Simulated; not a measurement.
# Li2MgSnTe4 at 2 levels of theory: results, times and hardware

The system is a crystal of composition Li2MgSnTe4. A run at the r²SCAN level (8 atoms, 6×6×6 k mesh) took 58 s, on 2 threads of an Arm Neoverse V2. Every run below took under a minute.

Cell: 8 atoms, space group I-42m, edges of 7.885 Å, angles of 132.5°, 132.5° and 69.5°, 32.72 Å³ per atom. Single points with forces, stress and bands on a path, computed with an electronic-structure code. Settings: a 6×6×6 k mesh; no spin polarisation. Hardware for each run: 2 threads of an Arm Neoverse V2.

| Method | Basis | Gap (eV) | Pressure (GPa) | Largest force (eV/Å) | Wall time |
| --- | --- | --- | --- | --- | --- |
| PBE | PAW, 420 eV | 1.04 | 0.7 | 0.192 | 32 s |
| r²SCAN | PAW, 500 eV | 1.36 | 0.0 | 0.004 | 58 s |

No cost ratio is given, since the runs differ in settings.

The r²SCAN run was launched with `dft run input.yaml --threads 2 --pin off --max-ram 3686MiB --backend cpu --events-out ev --progress --plain --runs-dir out`.

Times are wall-clock times, each measured once on a host shared with other jobs, which makes it rough. The times of the program are those of a development build of December 2026. Gaps are read on the k mesh, which can miss the band edges. Results belong to these settings; their convergence is not shown here.
